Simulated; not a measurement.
# Ga6N6H18: results and run times by method

Ga6N6H18 has 30 atoms, and is taken here with a charge of −1 and with spin multiplicity 2. A run at the PBE0-D4/def2-TZVP level (582 basis functions) finished in 8.5 s, on one NVIDIA H100 GPU and 2 threads of an AMD EPYC 7R13 (Zen 3).

Neighbour distances: Ga–N 1.93 to 2.02 Å, Ga–H 1.58 to 1.62 Å, N–H 1.03 to 1.04 Å. Single points, run with an electronic-structure code. Settings: unrestricted. Hardware for each run: one NVIDIA H100 GPU and 2 threads of an AMD EPYC 7R13 (Zen 3).

| Method | Basis | Energy (hartree) | Wall time | Notes |
| --- | --- | --- | --- | --- |
| PBE-D4 | def2-TZVP (582 functions) | −11886.81137 | 6.0 s | no search from other starts; density fitting; started from an earlier run |
| B3LYP | STO-3G (156 functions) | −11748.52937 | 4.3 s |  |
| PBE0-D4 | def2-TZVP (582 functions) | −11887.07425 | 8.5 s | no search from other starts; density fitting |

No ratio to PBE-D4/def2-TZVP is drawn for B3LYP/STO-3G or PBE0-D4/def2-TZVP, since the runs differ in settings. The highest filled level lies above zero in at least one run, where the extra charge is then held only by the finite basis.

The PBE0-D4/def2-TZVP run was launched with `dft run in.yaml --threads 2 --pin off --events-out ev --progress --plain --max-ram 32768MiB --backend cuda --devices 0, --max-vram 18GiB`.

Times are wall-clock times, each measured once on a host shared with other jobs, which makes it rough. Other jobs may have used the GPU too. The times of the program are those of a development build of December 2026. Unless noted, its times include a search for a lower state from other starts. Results belong to these settings; their convergence is not shown here.
